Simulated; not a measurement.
Timings for GeSe2: PBE, PBE0 and more

GeSe2 has 3 atoms, and is taken here as neutral and with spin multiplicity 3, which need not be its ground state. A run at the PBE0-D4/def2-TZVPD level (168 basis functions) needed 9.0 s, on 4 threads of an Arm Neoverse V1.

Neighbour distances: Ge–Se 2.25 Å. Single points, computed with an electronic-structure code. Settings: def2-TZVPD (168 functions); unrestricted; no search from other starts. Hardware for each run: 4 threads of an Arm Neoverse V1.

Method     Energy (hartree)  Wall time  Notes
PBE-D4     −6879.10818       3.9 s      started from an earlier run
r²SCAN-D4  −6880.09942       8.5 s      started from an earlier run
PBE0-D4    −6879.30021       9.0 s

No ratio to PBE-D4 is drawn for r²SCAN-D4 or PBE0-D4, because of different settings or a start from an earlier run.

The PBE0-D4 run was launched with:
    dft run in.yaml --threads 4 --pin off --events-out ev --progress --plain --max-ram 3916MiB

Times are wall-clock times, each measured once on a host shared with other jobs, which makes it rough. The times of the program are those of a development build of December 2026. Results belong to these settings; their convergence is not shown here.
